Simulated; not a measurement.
# The cost of calculations on CH5S2Si

CH5S2Si (SMILES C=[SiH]S[SH2+]) has 9 atoms, and is taken here with a charge of +1 and with spin multiplicity 1. A geometry optimisation at the BHLYP-D4/6-31G* level (82 basis functions) needed 3.6 min, on 1 thread of an Intel Xeon at 2.5 GHz (Skylake/Cascade Lake). Every run below took under five minutes.

Neighbour distances at the start include: S–S 2.04 Å, Si–S 2.30 Å, Si–C 1.75 Å, S–H 1.36 to 1.37 Å. Geometry optimisation, run with an electronic-structure code. Settings: 6-31G* (82 functions). BHLYP-D4 took 3.6 min on 1 thread of an Intel Xeon at 2.5 GHz (Skylake/Cascade Lake). Result: energy −1126.55625 hartree.

Neighbour distances at the start include: S–S 2.48 Å, Si–S 2.07 Å, Si–C 1.76 Å, S–H 1.37 Å. Geometry optimisation, computed with an electronic-structure code. Settings: def2-TZVP (172 functions). HF took 2.6 min on 1 thread of an Arm Neoverse V1. Result: energy −1124.49676 hartree.

The BHLYP-D4/6-31G* run was launched with `dft run input.yaml --threads 1 --pin off --max-ram 2048MiB --backend cpu --events-out ev --progress --plain --runs-dir out`.

Times are wall-clock times, each measured once on a host shared with other jobs, which makes it rough. The program was a development build of December 2026, and later builds may differ in speed. Unless noted, its times include a search for a lower state from other starts. The results hold for the settings shown, and need not be converged.
